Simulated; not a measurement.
# The cost of calculations on C3H4B

C3H4B (SMILES BC=C=[CH]) has 8 atoms, and is taken here as neutral and with spin multiplicity 2. A run at the r²SCAN-D4/def2-SVP level (76 basis functions) finished in 3.6 s, on 1 thread of an Intel Xeon Platinum 8175M (Skylake). Every run below took under ten seconds.

Neighbour distances: C–C 1.22 to 1.37 Å, B–C 1.52 Å, C–H 1.05 to 1.08 Å, B–H 1.17 Å. Single points, computed with an electronic-structure code. Settings: unrestricted. Hardware for each run: 1 thread of an Intel Xeon Platinum 8175M (Skylake).

| Method | Basis | Energy (hartree) | Wall time | Notes |
| --- | --- | --- | --- | --- |
| r²SCAN-D4 | def2-SVP (76 functions) | −141.24340 | 3.6 s | no search from other starts |
| HF | STO-3G (24 functions) | −138.78118 | 0.26 s |  |

No ratio is drawn from the two times, since the runs differ in settings. ⟨S²⟩ of the unrestricted determinant reaches 1.09, against 0.75 for a pure spin state.

The r²SCAN-D4/def2-SVP run was launched with `dft run input.yaml --threads 1 --pin off --max-ram 2610MiB --events-out events.jsonl --progress --plain --runs-dir runs`.

Times are wall-clock times, each measured once on a shared host, where other jobs can slow it. The program was a development build of December 2026, and later builds may differ in speed. Unless noted, its times include a search for a lower state from other starts. Results belong to these settings; their convergence is not shown here.
